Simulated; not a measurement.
AlSnNH4O at 11 levels of theory: results, times and hardware

AlSnNH4O (SMILES [OH][SnH]1[NH][AlH]1) has 8 atoms, and is taken here as neutral and with spin multiplicity 1. A run at the CCSD(T)/def2-TZVPP level (210 basis functions) finished in 2.8 min, on 2 threads of an Arm Neoverse V1.

Neighbour distances include: Al–Sn 2.55 Å, Sn–O 1.98 Å, Sn–N 2.13 Å, Al–N 1.74 Å. Single points, run with an electronic-structure code. Settings: core potential. Hardware for each run: 2 threads of an Arm Neoverse V1.

Method     Basis                        Energy (hartree)  Correlation energy (hartree)  HOMO–LUMO gap (eV)  Dipole (D)  Wall time  Notes
BLYP-D4    def2-TZVPP (210 functions)   −589.13115        –                             3.42                –           3.2 s
revPBE-D4  def2-TZVPP (210 functions)   −589.16231        –                             3.50                –           3.0 s
B97M-V     def2-TZVPP (210 functions)   −589.10791        –                             3.90                –           13 s
r²SCAN-D4  def2-TZVPP (210 functions)   −589.18405        –                             3.90                2.67        7.5 s      also forces
HSE06-D4   def2-TZVPP (210 functions)   −588.92901        –                             4.47                –           4.9 s
PBE0-D4    def2-TZVPP (210 functions)   −588.94302        –                             5.22                –           4.3 s
ωB97X-V    def2-TZVPP (210 functions)   −589.08690        –                             9.22                –           13 s
PBE-QIDH   def2-TZVPP (210 functions)   −588.63478        –                             –                   –           8.5 s      11 frozen orbitals
MP2        def2-mTZVPP (126 functions)  −587.57894        −0.62115                      –                   –           1.9 s      11 frozen orbitals
RPA@PBE    def2-TZVPP (210 functions)   −588.22833        −1.31422                      –                   –           10 s       11 frozen orbitals
CCSD(T)    def2-TZVPP (210 functions)   −587.88149        −0.90223                      –                   –           2.8 min    11 frozen orbitals

At the same numerical settings on the same kind of machine, PBE-QIDH/def2-TZVPP took about 2.7 times as long as BLYP-D4/def2-TZVPP, RPA@PBE/def2-TZVPP about 3.2 times and CCSD(T)/def2-TZVPP about 53 times. No ratio to BLYP-D4/def2-TZVPP is drawn for r²SCAN-D4/def2-TZVPP or MP2/def2-mTZVPP, since the runs differ in settings.

The CCSD(T)/def2-TZVPP run was launched with:
    dft run in.yaml --threads 2 --pin off --events-out ev --progress --plain --max-ram 4352MiB

Times are wall-clock times, each measured once on a host shared with other jobs, which makes it rough. The program was a development build of December 2026, and later builds may differ in speed. Unless noted, its times include a search for a lower state from other starts. Results belong to these settings; their convergence is not shown here.
